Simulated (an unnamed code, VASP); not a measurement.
# How long does r²SCAN take for CsLuF4?

The system is a crystal of composition CsLuF4. A relaxation of cell and atoms at the r²SCAN+rVV10 level (6 atoms, 6×6×4 k mesh) finished in 66 s in the unnamed code, on 2 threads of an Arm Neoverse V1.

Starting cell: 6 atoms, space group P4/mmm, edges of 4.243, 4.243 and 7.025 Å, angles of 90°, 21.08 Å³ per atom. Relaxation of cell and atoms, computed with the unnamed code. Settings: plane waves to 500 eV with PAW; a 6×6×4 k mesh; no spin polarisation. r²SCAN+rVV10 took 66 s on 2 threads of an Arm Neoverse V1. Result: relaxed volume 20.72 Å³/atom, gap 5.60 eV.

The cell is the same as at the start above. Single point with forces and stress, computed with VASP 6.6.1. Settings: plane waves to 600 eV with PAW (Cs_sv, F, Lu); a 6×6×4 k mesh; no spin polarisation; PBEsol. Result: gap 5.05 eV, pressure 0.4 GPa, largest force 0.108 eV/Å.

The r²SCAN+rVV10 run was launched with `dft run input.yaml --threads 2 --pin off --max-ram 2211MiB --backend cpu --events-out ev --progress --plain --runs-dir out`.

Each time is the wall time of a single run on a host shared with other jobs, which makes it rough. The times of the unnamed code are those of a development build of December 2026. Gaps are read on the k mesh, which can miss the band edges. Results belong to these settings; their convergence is not shown here.
